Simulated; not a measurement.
# Ni2Al at 10 levels of theory: results, times and hardware

Ni2Al has 3 atoms, and is taken here with a charge of −1 and with spin multiplicity 1. A run at the RPA@PBE/def2-TZVPD level (139 basis functions) needed 11 s, on 4 threads of an Arm Neoverse V2, building on an earlier run. Every run below took under a minute.

Neighbour distances: Ni–Ni 2.22 Å, Ni–Al 2.31 Å. Single points, run with an electronic-structure code. Settings: def2-TZVPD (139 functions); no search from other starts; started from an earlier run. Each one ran with 4 threads of an Arm Neoverse V2.

| Method | Energy (hartree) | Correlation energy (hartree) | HOMO–LUMO gap (eV) | Wall time | Notes |
| --- | --- | --- | --- | --- | --- |
| BLYP-D4 | −3259.36511 | – | 0.07 | 1.4 s |  |
| PBE-D4 | −3258.56536 | – | 0.08 | 1.4 s |  |
| B97M-V | −3258.40796 | – | 0.25 | 5.0 s |  |
| r²SCAN-D4 | −3259.06624 | – | 0.33 | 3.1 s | also forces |
| HF | −3255.30573 | – | 5.66 | 3.7 s |  |
| BHLYP-D4 | −3258.86932 | – | 3.61 | 6.0 s |  |
| HSE06-D4 | −3258.46696 | – | 1.51 | 2.0 s |  |
| PBE0-D4 | −3258.48036 | – | 2.24 | 2.6 s |  |
| MP2 | −3256.74304 | −1.43729 | – | 11 s | 15 frozen orbitals |
| RPA@PBE | −3257.20317 | −2.10896 | – | 11 s | 15 frozen orbitals |

No ratio to PBE-D4 is drawn for the higher levels, because of different settings or a start from an earlier run. The highest filled level lies above zero in at least one run, where the extra charge is then held only by the finite basis.

The RPA@PBE run was launched with `dft run in.yaml --threads 4 --pin off --events-out ev --progress --plain --max-ram 3916MiB`.

Each time is the wall time of a single run on a host shared with other jobs, which makes it rough. The program was a development build of December 2026, and later builds may differ in speed. The results hold for the settings shown, and need not be converged.
